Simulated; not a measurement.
What HF and r²SCAN cost for CHClSiSn

CHClSiSn has 5 atoms, and is taken here as neutral and with spin multiplicity 1. A run at the r²SCAN-D4/def2-SVP level (81 basis functions) took 0.87 s, on 2 threads of an Intel Xeon 6975P-C (Granite Rapids). Every run below took under ten seconds.

Neighbour distances: Sn–Cl 2.43 Å, Sn–C 2.18 Å, Si–C 1.77 Å, C–H 1.08 Å. Single points, run with an electronic-structure code. Each one ran with 2 threads of an Intel Xeon 6975P-C (Granite Rapids).

Method     Basis                    Energy (hartree)  HOMO–LUMO gap (eV)  Wall time  Notes
r²SCAN-D4  def2-SVP (81 functions)  −1002.41878       2.46                0.87 s     no search from other starts; core potential
HF         STO-3G (51 functions)    −6741.41305       –                   0.36 s

No cost ratio is given, since the runs differ in settings.

The r²SCAN-D4/def2-SVP run was launched with:
    dft run input.yaml --threads 2 --pin off --max-ram 4350MiB --events-out events.jsonl --progress --plain --runs-dir runs

Each time is the wall time of a single run on a host shared with other jobs, which makes it rough. The times of the program are those of a development build of December 2026. Unless noted, its times include a search for a lower state from other starts. Results belong to these settings; their convergence is not shown here.
